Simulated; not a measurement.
CH4Br: results and run times by method

CH4Br has 6 atoms, and is taken here as neutral and with spin multiplicity 2. A run at the CCSDT(Q)/cc-pVDZ level (61 basis functions) took 5.5 s, on one NVIDIA H100 GPU and 2 threads of an AMD EPYC 7R13 (Zen 3).

Neighbour distances: Br–H 1.42 Å, C–H 1.08 Å. No bond of normal length joins HBr and CH3, which come within 1.74 Å. The geometry need not be a minimum. Single points, run with an electronic-structure code. Settings: cc-pVDZ (61 functions).

Method         Energy (hartree)  Correlation energy (hartree)  Wall time  Hardware                                            Notes
PBE            −2614.11285       –                             3.0 s      1 thread, AMD EPYC 7R13 (Zen 3)                     unrestricted
r²SCAN         −2614.52726       –                             7.0 s      1 thread, AMD EPYC 7R13 (Zen 3)                     unrestricted
HF             −2612.52395       –                             0.97 s     1 thread, AMD EPYC 7R13 (Zen 3)                     unrestricted
B3LYP          −2614.59889       –                             2.3 s      1 thread, AMD EPYC 7R13 (Zen 3)                     unrestricted
HSE06          −2614.21709       –                             2.2 s      1 thread, AMD EPYC 7R13 (Zen 3)                     unrestricted
PBE0           −2614.21547       –                             2.1 s      1 thread, AMD EPYC 7R13 (Zen 3)                     unrestricted
B2PLYP         −2614.07684       –                             2.4 s      1 thread, AMD EPYC 7R13 (Zen 3)                     15 frozen orbitals; unrestricted
RPA@PBE        −2612.96572       −0.46097                      4.4 s      1 thread, AMD EPYC 7R13 (Zen 3)                     15 frozen orbitals; unrestricted
MRCISD+Q(3,3)  −2612.82455       –                             3.6 s      1 × NVIDIA H100 + 2 threads, AMD EPYC 7R13 (Zen 3)  frozen core; restricted open-shell
CCSD(T)        −2612.82603       −0.30208                      2.4 s      1 thread, AMD EPYC 7R13 (Zen 3)                     15 frozen orbitals; unrestricted
CCSDT(Q)       −2612.82711       −0.30316                      5.5 s      1 × NVIDIA H100 + 2 threads, AMD EPYC 7R13 (Zen 3)  15 frozen orbitals; unrestricted

No ratio to PBE is drawn for the higher levels, because of different hardware or settings or searches for a lower state. CCSDT(Q) lies 1.08 millihartree below CCSD(T).

The CCSDT(Q) run was launched with:
    dft run in.yaml --threads 2 --pin off --events-out ev --progress --plain --max-ram 24576MiB --backend cuda --devices 0, --max-vram 18GiB

Each time is the wall time of a single run on a host shared with other jobs, which makes it rough. Other jobs may have used the GPU too. The program was a development build of December 2026, and later builds may differ in speed. Unless noted, its times include a search for a lower state from other starts. Results belong to these settings; their convergence is not shown here.
